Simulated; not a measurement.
# Timings for PtCu2: PBE, CCSD(T) and more

PtCu2 has 3 atoms, and is taken here as neutral and with spin multiplicity 1. A run at the CCSD(T)/def2-TZVPP level (184 basis functions) finished in 37 s, on 4 threads of an Arm Neoverse V2, building on an earlier run. Every run below took under a minute.

Neighbour distances: Pt–Cu 2.35 Å, Cu–Cu 2.41 Å. Single points, computed with an electronic-structure code. Settings: no search from other starts; core potential; started from an earlier run. Each one ran with 4 threads of an Arm Neoverse V2.

| Method | Basis | Energy (hartree) | Correlation energy (hartree) | HOMO–LUMO gap (eV) | Wall time | Notes |
| --- | --- | --- | --- | --- | --- | --- |
| BLYP-D4 | def2-TZVP (130 functions) | −3400.61581 | – | 0.67 | 1.7 s |  |
| PBE-D4 | def2-TZVP (130 functions) | −3399.98558 | – | 0.75 | 1.6 s |  |
| r²SCAN-D4 | def2-TZVP (130 functions) | −3400.43334 | – | 1.05 | 3.8 s |  |
| HF | def2-TZVP (130 functions) | −3396.27267 | – | 7.43 | 1.4 s |  |
| CAM-B3LYP-D4 | def2-TZVP (130 functions) | −3400.55319 | – | 4.91 | 3.1 s |  |
| PBE0-D4 | def2-TZVP (130 functions) | −3399.90924 | – | 2.79 | 2.7 s |  |
| B2PLYP | def2-TZVP (130 functions) | −3399.61357 | – | – | 4.1 s | 18 frozen orbitals |
| MP2 | def2-TZVP (130 functions) | −3397.59386 | −1.32119 | – | 1.9 s | 18 frozen orbitals |
| RPA@PBE | def2-TZVP (130 functions) | −3397.78684 | −1.63440 | – | 3.7 s | 18 frozen orbitals |
| CCSD(T) | def2-TZVPP (184 functions) | −3397.81086 | −1.53619 | – | 37 s | 18 frozen orbitals |

No ratio to PBE-D4/def2-TZVP is drawn for the higher levels, because of different settings or a start from an earlier run.

The CCSD(T)/def2-TZVPP run was launched with `dft run in.yaml --threads 4 --pin off --events-out ev --progress --plain --max-ram 3916MiB`.

Times are wall-clock times, each measured once on a shared host, where other jobs can slow it. The program was a development build of December 2026, and later builds may differ in speed. Results belong to these settings; their convergence is not shown here.
